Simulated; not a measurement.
# Sr2S2 at 10 levels of theory: results, times and hardware

Sr2S2 has 4 atoms, and is taken here with a charge of −1 and with spin multiplicity 4, which need not be its ground state. A run at the CCSD(T)/def2-TZVPD level (158 basis functions) took 72 s, on 4 threads of an Arm Neoverse V1, building on an earlier run. Every run below took under five minutes.

Neighbour distances: Sr–Sr 4.30 Å, Sr–S 2.75 Å. Single points, computed with an electronic-structure code. Settings: unrestricted; no search from other starts. Each run used 4 threads of an Arm Neoverse V1.

| Method | Basis | Energy (hartree) | Correlation energy (hartree) | Wall time | Notes |
| --- | --- | --- | --- | --- | --- |
| BLYP-D4 | def2-TZVPD (158 functions) | −857.93042 | – | 3.7 s | core potential; started from an earlier run |
| PBE-D4 | def2-TZVPD (158 functions) | −857.65783 | – | 3.5 s | core potential; started from an earlier run |
| B97M-V | def2-TZVPD (158 functions) | −857.81949 | – | 19 s | core potential; started from an earlier run |
| r²SCAN-D4 | def2-TZVPD (158 functions) | −857.96999 | – | 11 s | core potential; started from an earlier run |
| HF | STO-3G (62 functions) | −6984.40601 | – | 0.70 s |  |
| B3LYP-D4 | def2-TZVPD (158 functions) | −858.05694 | – | 5.5 s | core potential; started from an earlier run |
| PBE0-D4 | def2-TZVPD (158 functions) | −857.70434 | – | 6.5 s | core potential; started from an earlier run |
| ωB97M-V | def2-TZVPD (158 functions) | −857.80412 | – | 26 s | core potential; started from an earlier run |
| RPA@PBE | def2-TZVPD (158 functions) | −857.00359 | −1.09016 | 6.5 s | 10 frozen orbitals; core potential; started from an earlier run |
| CCSD(T) | def2-TZVPD (158 functions) | −856.69744 | −0.73123 | 72 s | 10 frozen orbitals; core potential; started from an earlier run |

No ratio to PBE-D4/def2-TZVPD is drawn for the higher levels, because of different settings or a start from an earlier run. The highest filled level lies above zero in at least one run, where the extra charge is then held only by the finite basis.

The CCSD(T)/def2-TZVPD run was launched with `dft run in.yaml --threads 4 --pin off --events-out ev --progress --plain --max-ram 3916MiB`.

Times are wall-clock times, each measured once on a host shared with other jobs, which makes it rough. The program was a development build of December 2026, and later builds may differ in speed. Results belong to these settings; their convergence is not shown here.
